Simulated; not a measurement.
# Timings for Li2PdF6: PBE and r²SCAN

The system is a crystal of composition Li2PdF6. A run at the r²SCAN level (18 atoms, 6×5×3 k mesh) needed 62 s, on 1 thread of an Intel Xeon Platinum 8259CL (Cascade Lake). Every run below took under five minutes.

Starting cell: 18 atoms, space group P4_2/mnm, edges of 4.714, 4.715 and 10.322 Å, angles of 90°, 117.2° and 90°, 11.34 Å³ per atom. Relaxation of cell and atoms, computed with an electronic-structure code. Settings: plane waves to 420 eV with PAW; a 6×6×4 k mesh; no spin polarisation. PBE took 3.5 min on 1 thread of an Intel Xeon at 2.5 GHz (Skylake/Cascade Lake). Result: relaxed volume 11.35 Å³/atom, gap 1.90 eV.

Another cell: 18 atoms, edges of 4.630, 4.640 and 10.090 Å, angles of 90°, 117° and 90°, 10.73 Å³ per atom. Single point with forces, stress, populations and field gradients, computed with an electronic-structure code. Settings: plane waves to 500 eV with PAW; a 6×5×3 k mesh; no spin polarisation. r²SCAN took 62 s on 1 thread of an Intel Xeon Platinum 8259CL (Cascade Lake). Result: gap 2.42 eV, pressure −1.8 GPa, largest force 0.293 eV/Å.

The r²SCAN run was launched with `dft run input.yaml --threads 1 --pin off --max-ram 3072MiB --backend cpu --events-out ev --progress --plain --runs-dir out`.

Times are wall-clock times, each measured once on a shared host, where other jobs can slow it. The program was a development build of December 2026, and later builds may differ in speed. Gaps are read on the k mesh, which can miss the band edges. The results hold for the settings shown, and need not be converged.
